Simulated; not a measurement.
# What r²SCAN and CCSD(T) cost for CH2AlCuGe

CH2AlCuGe has 6 atoms, and is taken here as neutral and with spin multiplicity 1. A run at the CCSD(T)/def2-SVP level (105 basis functions) finished in 7.2 s, on 2 threads of an Arm Neoverse V2.

Neighbour distances include: Cu–Ge 2.47 Å, Al–Ge 2.74 Å, Cu–Al 2.38 Å, Ge–C 1.87 Å. Single points, run with an electronic-structure code. Each run used 2 threads of an Arm Neoverse V2.

| Method | Basis | Energy (hartree) | Correlation energy (hartree) | HOMO–LUMO gap (eV) | Dipole (D) | Wall time | Notes |
| --- | --- | --- | --- | --- | --- | --- | --- |
| PBE0 | def2-TZVPD (200 functions) | −3998.59353 | – | 3.85 | 2.16 | 8.7 s | also forces |
| MP2 | def2-TZVPP (213 functions) | −3996.57471 | −1.36329 | – | – | 6.9 s | 20 frozen orbitals |
| CCSD(T) | def2-SVP (105 functions) | −3995.41901 | −0.82929 | – | – | 7.2 s | 20 frozen orbitals |

No ratio to PBE0/def2-TZVPD is drawn for MP2/def2-TZVPP or CCSD(T)/def2-SVP, since the runs differ in settings.

Another geometry was used too. Neighbour distances include: Cu–Ge 2.57 Å, Al–Ge 2.78 Å, Cu–Al 2.35 Å, Ge–C 1.87 Å. Single point, run with an electronic-structure code. Settings: def2-SVP (105 functions); no search from other starts. r²SCAN-D4 took 3.3 s on 2 threads of an Arm Neoverse V2. Result: energy −3998.56387 hartree.

The CCSD(T)/def2-SVP run was launched with `dft run input.yaml --threads 2 --pin off --max-ram 4350MiB --events-out events.jsonl --progress --plain --runs-dir runs`.

Each time is the wall time of a single run on a host shared with other jobs, which makes it rough. The times of the program are those of a development build of December 2026. Unless noted, its times include a search for a lower state from other starts. The results hold for the settings shown, and need not be converged.
